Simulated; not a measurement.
# How long does MP2 take for Ge5H3?

Ge5H3 has 8 atoms, and is taken here as neutral and with spin multiplicity 2. A run at the MP2/def2-TZVP level (258 basis functions) needed 54 s, on 4 threads of an Intel Xeon at 2.5 GHz, building on an earlier run. Every run below took under a minute.

Neighbour distances: Ge–Ge 2.43 to 2.88 Å, Ge–H 1.57 to 1.86 Å. Single points, run with an electronic-structure code. Settings: def2-TZVP (258 functions); unrestricted; no search from other starts; started from an earlier run. Each one ran with 4 threads of an Intel Xeon at 2.5 GHz.

| Method | Energy (hartree) | Correlation energy (hartree) | Dipole (D) | Wall time | Notes |
| --- | --- | --- | --- | --- | --- |
| PBE-D4 | −10385.28353 | – | 0.97 | 15 s | also forces |
| r²SCAN-D4 | −10386.78313 | – | – | 32 s |  |
| HF | −10378.52732 | – | – | 45 s |  |
| PBE0-D4 | −10385.52660 | – | – | 39 s |  |
| r²SCAN0-D4 | −10386.67757 | – | – | 52 s |  |
| MP2 | −10379.73795 | −1.21063 | – | 54 s | 45 frozen orbitals |

No ratio to PBE-D4 is drawn for the higher levels, since the runs differ in settings. ⟨S²⟩ of the unrestricted determinant reaches 1.20, against 0.75 for a pure spin state.

The MP2 run was launched with `dft run in.yaml --threads 4 --pin off --events-out ev --progress --plain --max-ram 4787MiB`.

Each time is the wall time of a single run on a host shared with other jobs, which makes it rough. The times of the program are those of a development build of December 2026. Results belong to these settings; their convergence is not shown here.
